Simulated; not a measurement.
# What PBE and r²SCAN cost for MnAl12

The system is a crystal of composition MnAl12. A relaxation of cell and atoms at the r²SCAN level (13 atoms, 6×6×6 k mesh) took 29 s, on 1 thread of an Intel Xeon 6975P-C (Granite Rapids). Every run below took under a minute.

Starting cell: 13 atoms, space group Im-3, edges of 6.412 Å, angles of 109.5°, 15.61 Å³ per atom. Relaxations of cell and atoms, run with an electronic-structure code. Settings: no spin polarisation.

| Method | Basis | k mesh | Relaxed volume (Å³/atom) | Gap (eV) | Wall time | Hardware |
| --- | --- | --- | --- | --- | --- | --- |
| PBE | PAW, 420 eV | 8×8×8 | 16.05 | none | 55 s | 1 thread, Arm Neoverse V2 |
| PBEsol | PAW, 420 eV | 8×8×8 | 15.72 | none | 16 s | 4 threads, virtual AMD Turin (Zen 5) |
| r²SCAN | PAW, 500 eV | 6×6×6 | 15.68 | none | 29 s | 1 thread, Intel Xeon 6975P-C (Granite Rapids) |

No ratio to PBE is drawn for r²SCAN, since the runs differ in hardware and settings.

The r²SCAN run was launched with `dft run input.yaml --threads 1 --pin off --max-ram 2560MiB --backend cpu --events-out ev --progress --plain --runs-dir out`.

Each time is the wall time of a single run on a host shared with other jobs, which makes it rough. The program was a development build of December 2026, and later builds may differ in speed. The results hold for the settings shown, and need not be converged.
